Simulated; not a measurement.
Timings for C6H18S3Si3: PBE, PBE-QIDH and more

C6H18S3Si3 has 30 atoms, and is taken here with a charge of +1 and with spin multiplicity 2. A run at the PBE-QIDH/def2-TZVP level (516 basis functions) needed 16 s, on one NVIDIA H100 GPU and 2 threads of an AMD EPYC 7R13 (Zen 3), building on an earlier run. Every run below took under a minute.

Neighbour distances: Si–S 2.18 Å, Si–C 1.88 Å, C–H 1.11 Å. Single points, computed with an electronic-structure code. Settings: def2-TZVP (516 functions); unrestricted; no search from other starts; density fitting. Each run used one NVIDIA H100 GPU and 2 threads of an AMD EPYC 7R13 (Zen 3).

Method    Energy (hartree)  Wall time  Notes
PBE-D4    −2301.42474       7.5 s      started from an earlier run
PBE0-D4   −2301.63732       9.0 s
PBE-QIDH  −2301.02556       16 s       36 frozen orbitals; started from an earlier run

No ratio to PBE-D4 is drawn for PBE0-D4 or PBE-QIDH, because of different settings or a start from an earlier run. A busy host probably lengthened the run of PBE-QIDH.

The PBE-QIDH run was launched with:
    dft run in.yaml --threads 2 --pin off --events-out ev --progress --plain --max-ram 20480MiB --backend cuda --devices 0, --max-vram 18GiB

Each time is the wall time of a single run on a host shared with other jobs, which makes it rough. Other jobs may have used the GPU too. The times of the program are those of a development build of December 2026. The results hold for the settings shown, and need not be converged.
